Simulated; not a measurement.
# How long does CCSD(T) take for C2H2F4O?

C2H2F4O (SMILES OC(F)(F)C(F)F) has 9 atoms, and is taken here as neutral and with spin multiplicity 1. A run at the CCSD(T)/def2-SVP level (108 basis functions) took 38 s, on 2 threads of an Arm Neoverse N1.

Neighbour distances include: C–F 1.34 to 1.35 Å, C–O 1.34 Å, C–C 1.53 Å, O–H 0.97 Å. Single points, computed with an electronic-structure code. Each one ran with 2 threads of an Arm Neoverse N1.

| Method | Basis | Energy (hartree) | Correlation energy (hartree) | Wall time | Notes |
| --- | --- | --- | --- | --- | --- |
| MP2 | def2-TZVPP (245 functions) | −551.31631 | −1.54501 | 11 s | 7 frozen orbitals |
| CCSD(T) | def2-SVP (108 functions) | −550.31648 | −1.22680 | 38 s | 7 frozen orbitals |

No cost ratio is given, since the runs differ in settings.

Another geometry was used too. Neighbour distances include: C–F 1.34 to 1.37 Å, C–O 1.32 Å, C–C 1.55 Å, O–H 0.97 Å. Single point, computed with an electronic-structure code. Settings: def2-SVP (108 functions); no search from other starts. r²SCAN-D4 took 3.6 s on 2 threads of an Arm Neoverse N1. Result: energy −551.34783 hartree, HOMO–LUMO gap 9.58 eV.

The CCSD(T)/def2-SVP run was launched with `dft run input.yaml --threads 2 --pin off --max-ram 5220MiB --events-out events.jsonl --progress --plain --runs-dir runs`.

Each time is the wall time of a single run on a host shared with other jobs, which makes it rough. The program was a development build of December 2026, and later builds may differ in speed. Unless noted, its times include a search for a lower state from other starts. Results belong to these settings; their convergence is not shown here.
